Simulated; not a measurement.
Al5Si3N8: results and run times by method

The system is a crystal of composition Al5Si3N8. A relaxation of cell and atoms at the r²SCAN level (16 atoms, 8×6×6 k mesh) finished in 7.5 min, on 2 threads of an Intel Xeon Platinum 8488C (Sapphire Rapids).

Starting cell: 16 atoms, space group P3m1, edges of 5.214, 5.993 and 5.993 Å, angles of 120°, 90° and 90°, 10.13 Å³ per atom. Relaxation of cell and atoms, run with an electronic-structure code. Settings: plane waves to 500 eV with PAW; an 8×6×6 k mesh; no spin polarisation. r²SCAN took 7.5 min on 2 threads of an Intel Xeon Platinum 8488C (Sapphire Rapids). Result: relaxed volume 10.06 Å³/atom, no gap.

Starting cell: 16 atoms, space group P3m1, edges of 5.266, 6.041 and 6.041 Å, angles of 120°, 90° and 90°, 10.40 Å³ per atom. Relaxation of cell and atoms, computed with an electronic-structure code. Settings: plane waves to 420 eV with PAW; an 8×6×6 k mesh; no spin polarisation. PBE took 12 min on 2 threads of an Intel Xeon at 2.5 GHz (Skylake/Cascade Lake). Result: relaxed volume 10.47 Å³/atom, no gap.

The r²SCAN run was launched with:
    dft run input.yaml --threads 2 --pin off --max-ram 5120MiB --backend cpu --events-out ev --progress --plain --runs-dir out

Each time is the wall time of a single run on a host shared with other jobs, which makes it rough. The times of the program are those of a development build of December 2026. The results hold for the settings shown, and need not be converged.
